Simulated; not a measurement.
# Timings for CH3AlMgN: HF and r²SCAN

CH3AlMgN (SMILES [Mg][CH]=[N][AlH2]) has 7 atoms, and is taken here as neutral and with spin multiplicity 2. A run at the r²SCAN-D4/def2-SVP level (79 basis functions) finished in 10 s, on 1 thread of an Arm Neoverse N1. Every run below took under a minute.

Neighbour distances include: Al–N 1.76 Å, Mg–C 2.16 Å, C–N 1.27 Å, Al–H 1.55 to 1.56 Å. Single points, computed with an electronic-structure code. Settings: unrestricted. Each run used 1 thread of an Arm Neoverse N1.

| Method | Basis | Energy (hartree) | Wall time | Notes |
| --- | --- | --- | --- | --- |
| r²SCAN-D4 | def2-SVP (79 functions) | −536.75719 | 10 s | no search from other starts |
| HF | STO-3G (31 functions) | −528.87518 | 1.2 s |  |

No cost ratio is given, since the runs differ in settings. ⟨S²⟩ of the unrestricted determinant reaches 1.08, against 0.75 for a pure spin state.

The r²SCAN-D4/def2-SVP run was launched with `dft run input.yaml --threads 1 --pin off --max-ram 2610MiB --events-out events.jsonl --progress --plain --runs-dir runs`.

Times are wall-clock times, each measured once on a host shared with other jobs, which makes it rough. The times of the program are those of a development build of December 2026. Unless noted, its times include a search for a lower state from other starts. Results belong to these settings; their convergence is not shown here.
